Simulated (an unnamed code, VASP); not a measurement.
How long does HSE06 take for B4SbN3?

The system is a crystal of composition B4SbN3. A run at the HSE06 level (8 atoms, 6×6×6 k mesh) took 5.9 min in the unnamed code, on 4 threads of an Intel Xeon at 2.5 GHz (Skylake/Cascade Lake).

Cell: 8 atoms, space group I-42m, edges of 4.984 Å, angles of 131.2°, 131.2° and 71.6°, 8.58 Å³ per atom. Single points with forces, stress and bands on a path, run with the unnamed code. Settings: no spin polarisation. Hardware for each run: 4 threads of an Intel Xeon at 2.5 GHz (Skylake/Cascade Lake).

Method  Basis        k mesh  Gap (eV)  Pressure (GPa)  Largest force (eV/Å)  Wall time  Notes
PBE     PAW, 420 eV  8×8×8   0.56      2.0             0.311                 11 s       also fields on a grid
r²SCAN  PAW, 500 eV  8×8×8   0.80      0.0             0.000                 16 s
HSE06   PAW, 420 eV  6×6×6   1.44      −4.2            0.098                 5.9 min    also fields on a grid
PBE0    PAW, 420 eV  6×6×6   2.16      −4.1            0.086                 6.1 min

No ratio to PBE is drawn for r²SCAN, HSE06 or PBE0, since the runs differ in settings.

Starting cell: 8 atoms, space group I-42m, edges of 4.990 Å, angles of 131.1°, 131.1° and 71.7°, 8.64 Å³ per atom. Relaxation of cell and atoms, run with VASP 6.6.1. Settings: plane waves to 660 eV with PAW (B, N, Sb); an 8×8×8 k mesh; no spin polarisation. r²SCAN result: relaxed volume 8.61 Å³/atom, gap 0.74 eV.

The HSE06 run was launched with:
    dft run input.yaml --threads 4 --pin off --max-ram 6451MiB --backend cpu --events-out ev --progress --plain --runs-dir out

Times are wall-clock times, each measured once on a host shared with other jobs, which makes it rough. The times of the unnamed code are those of a development build of December 2026. Gaps are read on the k mesh, which can miss the band edges. The results hold for the settings shown, and need not be converged.
